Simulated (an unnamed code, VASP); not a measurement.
# YAgS2 at 5 levels of theory: results, times and hardware

The system is a crystal of composition YAgS2. A run at the G₀W₀@r²SCAN level (4 atoms, 4×4×4 k mesh) took 48 min in VASP, with 1 MPI rank on an AMD EPYC (Zen 5).

Cell: 4 atoms, space group R-3m, edges of 6.591 Å, angles of 35.4°, 21.44 Å³ per atom. Single points, computed with VASP 6.6.1. Settings: a 4×4×4 k mesh; no spin polarisation. Hardware for each run: 1 MPI rank on an AMD EPYC (Zen 5).

| Method | Basis | Gap (eV) | Pressure (GPa) | Largest force (eV/Å) | Wall time | Notes |
| --- | --- | --- | --- | --- | --- | --- |
| PBE | PAW (Ag, S, Y_sv), 500 eV | 2.02 | 0.6 | 0.014 | 52 s | also forces and stress |
| r²SCAN | PAW (Ag, S, Y_sv), 550 eV | 2.37 | 0.0 | 0.014 | 4.2 min | also forces and stress |
| G₀W₀@r²SCAN | PAW (Ag_GW, S_GW, Y_sv_GW), 500 eV | 3.13 | – | – | 48 min | 131 bands; screening to 60 eV; PRECFOCK = Fast |

No ratio to PBE is drawn for r²SCAN or G₀W₀@r²SCAN, since the runs differ in settings. The 3.13 eV of G₀W₀@r²SCAN is a quasiparticle gap; its starting point has 2.35 eV. The time of r²SCAN includes a first step with PBE, which took 58 s. Of the 48 min for G₀W₀@r²SCAN, the GW step itself took 30 min.

The starting cell is the same as above. Relaxation of cell and atoms, computed with the unnamed code. Settings: plane waves to 420 eV with PAW; a 4×4×4 k mesh; no spin polarisation. HSE06 result: relaxed volume 21.57 Å³/atom, gap 3.06 eV.

Starting cell: 4 atoms, space group R-3m, edges of 6.588 Å, angles of 35.5°, 21.59 Å³ per atom. Relaxations of cell and atoms, computed with the unnamed code. Settings: a 6×6×6 k mesh; no spin polarisation. Each one ran with 2 threads of an Arm Neoverse N1.

| Method | Basis | Relaxed volume (Å³/atom) | Gap (eV) |
| --- | --- | --- | --- |
| LDA | PAW, 420 eV | 19.68 | 1.75 |
| r²SCAN | PAW, 500 eV | 21.44 | 2.38 |

Each step of the G₀W₀@r²SCAN run was launched with `mpirun -np 1 vasp_std > vasp.out`.

Times are wall-clock times, each measured once on a shared host, where other jobs can slow it. The unnamed code was a development build of December 2026. Gaps are read on the k mesh, which can miss the band edges. The results hold for the settings shown, and need not be converged.
